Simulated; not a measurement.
# How long does HSE06 take for MoGa63O96?

The system is a supercell of composition MoGa63O96. A run at the HSE06 level (160 atoms, 1×1×1 shifted k mesh) needed 4.1 min, on one NVIDIA GB200 GPU and 8 threads of an Arm Neoverse V2. Every run below took under five minutes.

Cell: 160 atoms, edges of 12.277, 12.189 and 11.621 Å, angles of 90°, 103.7° and 90°, 10.56 Å³ per atom. Single point with forces, populations and analysis of states, computed with an electronic-structure code. Settings: plane waves to 420 eV with PAW; a 1×1×1 shifted k mesh; spin-polarised; symmetry off. HSE06 took 4.1 min on one NVIDIA GB200 GPU and 8 threads of an Arm Neoverse V2. Result: gap 2.07 eV, largest force 0.425 eV/Å, net moment 3.00 μB.

Starting cell: 160 atoms, edges of 12.277, 12.189 and 11.621 Å, angles of 90°, 103.7° and 90°, 10.56 Å³ per atom. Its atoms' positions may differ from those above. Relaxation of the atoms, run with an electronic-structure code. Further output: populations. Settings: plane waves to 420 eV with PAW; a 1×1×1 shifted k mesh; spin-polarised; symmetry off. PBEsol took 13 s on one NVIDIA GB200 GPU and 8 threads of an Arm Neoverse V2. Result: gap 0.21 eV, net moment 3.00 μB.

The HSE06 run was launched with `dft run in.yaml --threads 8 --pin off --max-ram 118750MiB --runs-dir r --events-out ev --progress --plain --backend cuda --devices 0, --max-vram 170GiB`.

Times are wall-clock times, each measured once on a shared host, where other jobs can slow it. Other jobs may have used the GPU too. The program was a development build of December 2026, and later builds may differ in speed. With spin, its times can include a search for a lower state. Gaps lie between the cell's highest filled and lowest empty level on the k mesh. The results hold for the settings shown, and need not be converged.
